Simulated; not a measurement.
# The cost of calculations on BSiNH4F

BSiNH4F (SMILES B[NH2+][Si]F) has 8 atoms, and is taken here with a charge of +1 and with spin multiplicity 1. A run at the r²SCAN-D4/def2-SVP level (80 basis functions) needed 1.4 s, on 2 threads of an Arm Neoverse V2. Every run below took under ten seconds.

Neighbour distances include: Si–F 1.60 Å, Si–N 1.97 Å, B–N 1.48 Å, N–H 1.03 Å. Single points, run with an electronic-structure code. Each run used 2 threads of an Arm Neoverse V2.
- r²SCAN-D4 (def2-SVP, 80 functions; no search from other starts): 1.4 s; energy −470.75391 hartree, HOMO–LUMO gap 4.16 eV
- HF (STO-3G, 28 functions): 0.10 s; energy −463.96767 hartree

No ratio is drawn from the two times, since the runs differ in settings.

The r²SCAN-D4/def2-SVP run was launched with `dft run input.yaml --threads 2 --pin off --max-ram 4350MiB --events-out events.jsonl --progress --plain --runs-dir runs`.

Times are wall-clock times, each measured once on a host shared with other jobs, which makes it rough. The times of the program are those of a development build of December 2026. Unless noted, its times include a search for a lower state from other starts. The results hold for the settings shown, and need not be converged.
